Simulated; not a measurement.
How long does r²SCAN take for ZnBOF?

ZnBOF has 4 atoms, and is taken here as neutral and with spin multiplicity 1. A run at the r²SCAN-D4/def2-SVP level (73 basis functions) took 0.86 s, on 1 thread of an Intel Xeon 6975P-C (Granite Rapids). Every run below took under ten seconds.

Neighbour distances: Zn–O 2.25 Å, B–F 1.30 Å, B–O 1.21 Å. Single points, computed with an electronic-structure code. Each run used 1 thread of an Intel Xeon 6975P-C (Granite Rapids).

Method     Basis                    Energy (hartree)  HOMO–LUMO gap (eV)  Wall time  Notes
r²SCAN-D4  def2-SVP (73 functions)  −1978.85232       2.55                0.86 s     no search from other starts
HF         STO-3G (33 functions)    −1953.51721       –                   1.5 s

No ratio is drawn from the two times, since the runs differ in settings.

The r²SCAN-D4/def2-SVP run was launched with:
    dft run input.yaml --threads 1 --pin off --max-ram 2610MiB --events-out events.jsonl --progress --plain --runs-dir runs

Each time is the wall time of a single run on a host shared with other jobs, which makes it rough. The times of the program are those of a development build of December 2026. Unless noted, its times include a search for a lower state from other starts. Results belong to these settings; their convergence is not shown here.
